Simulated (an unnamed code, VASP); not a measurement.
Timings for KMgF3: PBE, G₀W₀@PBE and more

The system is a crystal of composition KMgF3. A run at the G₀W₀@PBE level (5 atoms, 4×4×4 k mesh) finished in 3.3 min in VASP, with 4 MPI ranks on an Intel Xeon Platinum 8259CL (Cascade Lake).

Cell: 5 atoms, space group Pm-3m, edges of 3.986 Å, angles of 90°, 12.67 Å³ per atom. Single points, computed with VASP 6.6.1. Settings: no spin polarisation.

Method     Basis                               k mesh  Gap (eV)  Pressure (GPa)  Wall time  Hardware                                                  Notes
PBE        PAW (F, K_sv, Mg), 520 eV           7×7×7   7.34      3.4             31 s       1 MPI rank, Intel Xeon Platinum 8259CL (Cascade Lake)
PBEsol     PAW (F, K_sv, Mg), 520 eV           7×7×7   7.16      −0.1            30 s       1 MPI rank, Intel Xeon Platinum 8259CL (Cascade Lake)     also fields on a grid
r²SCAN     PAW (F, K_sv, Mg), 520 eV           7×7×7   8.28      −0.9            1.8 min    1 MPI rank, Intel Xeon Platinum 8259CL (Cascade Lake)     also fields on a grid
B3LYP      PAW (F, K_sv, Mg), 520 eV           4×4×4   9.81      1.9             20 min     1 × NVIDIA H100 + 1 MPI rank, AMD EPYC 7R13 (Zen 3)       PRECFOCK = Fast
HSE06      PAW (F, K_sv, Mg), 520 eV           6×6×6   9.53      1.0             13 min     4 MPI ranks, Intel Xeon Platinum 8259CL (Cascade Lake)    PRECFOCK = Fast; also fields on a grid
PBE0       PAW (F, K_sv, Mg), 520 eV           6×6×6   10.30     0.8             7.8 min    4 MPI ranks, Intel Xeon Platinum 8488C (Sapphire Rapids)  PRECFOCK = Fast; also fields on a grid
G₀W₀@PBE   PAW (F_GW, K_sv_GW, Mg_GW), 500 eV  4×4×4   11.38     –               3.3 min    4 MPI ranks, Intel Xeon Platinum 8259CL (Cascade Lake)    280 bands; screening to 150 eV; PRECFOCK = Fast
evGW₀@PBE  PAW (F_GW, K_sv_GW, Mg_GW), 500 eV  4×4×4   12.08     –               9.8 min    4 MPI ranks, Intel Xeon Platinum 8488C (Sapphire Rapids)  280 bands; screening to 150 eV; 4 iterations; PRECFOCK = Fast

On like hardware and at like settings, r²SCAN took about 3.7 times as long as PBEsol. No ratio to PBEsol is drawn for the other higher levels, since the runs differ in hardware and settings. The gap is 0.94 eV wider with r²SCAN than with PBE. The 11.38 eV of G₀W₀@PBE is a quasiparticle gap; its starting point has 7.32 eV. The times of r²SCAN, B3LYP, HSE06 and PBE0 include a first step with PBE, which took 25 s, 25 s, 9.5 s and 6.5 s. Of the 9.8 min for evGW₀@PBE, the GW step itself took 9.1 min.

The starting cell is the same as above. Relaxations of cell and atoms, computed with the unnamed code. Settings: an 8×8×8 k mesh; no spin polarisation. Each run used 2 threads of an Arm Neoverse V2.

Method  Basis                         Relaxed volume (Å³/atom)  Gap (eV)
PBE     PAW (an earlier set), 420 eV  13.33                     6.96
r²SCAN  PAW (an earlier set), 500 eV  12.64                     8.29

Each step of the G₀W₀@PBE run was launched with:
    mpirun -np 4 vasp_std > vasp.out

Times are wall-clock times, each measured once on a host shared with other jobs, which makes it rough. Other jobs may have used the GPU too. Gaps are read on the k mesh, which can miss the band edges. The results hold for the settings shown, and need not be converged.
